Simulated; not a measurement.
# How long does B97 take for C3H11NO3Zr?

C3H11NO3Zr has 19 atoms, and is taken here with a charge of +1 and with spin multiplicity 2. A run at the B97/def2-mTZVP level (214 basis functions) needed 50 s, on 4 threads of an AMD EPYC 7R13 (Zen 3).

Neighbour distances include: Zr–O 1.93 Å, Zr–N 2.05 Å, C–O 1.38 to 1.39 Å, N–H 1.01 Å. Single points, computed with an electronic-structure code. Settings: core potential. Hardware for each run: 4 threads of an AMD EPYC 7R13 (Zen 3).
- B97 (def2-mTZVP, 214 functions; restricted open-shell; scalar-relativistic; also forces): 50 s; energy −448.50848 hartree
- r²SCANh-D4 (def2-SVP, 184 functions; unrestricted): 72 s; energy −447.77971 hartree

No cost ratio is given, since the runs differ in settings.

The B97/def2-mTZVP run was launched with `dft run in.yaml --threads 4 --pin off --events-out ev --progress --plain --max-ram 66560MiB --backend cpu`.

Each time is the wall time of a single run on a shared host, where other jobs can slow it. The program was a development build of December 2026, and later builds may differ in speed. Unless noted, its times include a search for a lower state from other starts. The results hold for the settings shown, and need not be converged.
